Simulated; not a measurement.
# How long does CCSD(T) take for C3H5Br2FSi?

C3H5Br2FSi (SMILES C=CC[Si](F)(Br)Br) has 12 atoms, and is taken here as neutral and with spin multiplicity 1. A run at the CCSD(T)/def2-SVP level (163 basis functions) took 80 s, on 4 threads of an Arm Neoverse V1. Every run below took under five minutes.

Neighbour distances include: Si–Br 2.22 to 2.23 Å, Si–F 1.63 Å, Si–C 1.88 Å, C–C 1.34 to 1.50 Å. Single points, run with an electronic-structure code. Each one ran with 4 threads of an Arm Neoverse V1.

| Method | Basis | Energy (hartree) | Correlation energy (hartree) | Wall time | Notes |
| --- | --- | --- | --- | --- | --- |
| MP2 | def2-TZVPP (332 functions) | −5651.38779 | −1.40885 | 17 s | 27 frozen orbitals |
| CCSD(T) | def2-SVP (163 functions) | −5650.19769 | −1.21661 | 80 s | 27 frozen orbitals |

No ratio is drawn from the two times, since the runs differ in settings.

Another geometry was used too. Neighbour distances include: Si–Br 2.20 Å, Si–F 1.60 Å, Si–C 1.89 Å, C–C 1.32 to 1.50 Å. Single point, computed with an electronic-structure code. Settings: def2-SVP (163 functions); no search from other starts. r²SCAN-D4 took 2.8 s on 4 threads of an Arm Neoverse V1. Result: energy −5654.09276 hartree.

The CCSD(T)/def2-SVP run was launched with `dft run input.yaml --threads 4 --pin off --max-ram 7830MiB --events-out events.jsonl --progress --plain --runs-dir runs`.

Times are wall-clock times, each measured once on a shared host, where other jobs can slow it. The times of the program are those of a development build of December 2026. Unless noted, its times include a search for a lower state from other starts. The results hold for the settings shown, and need not be converged.
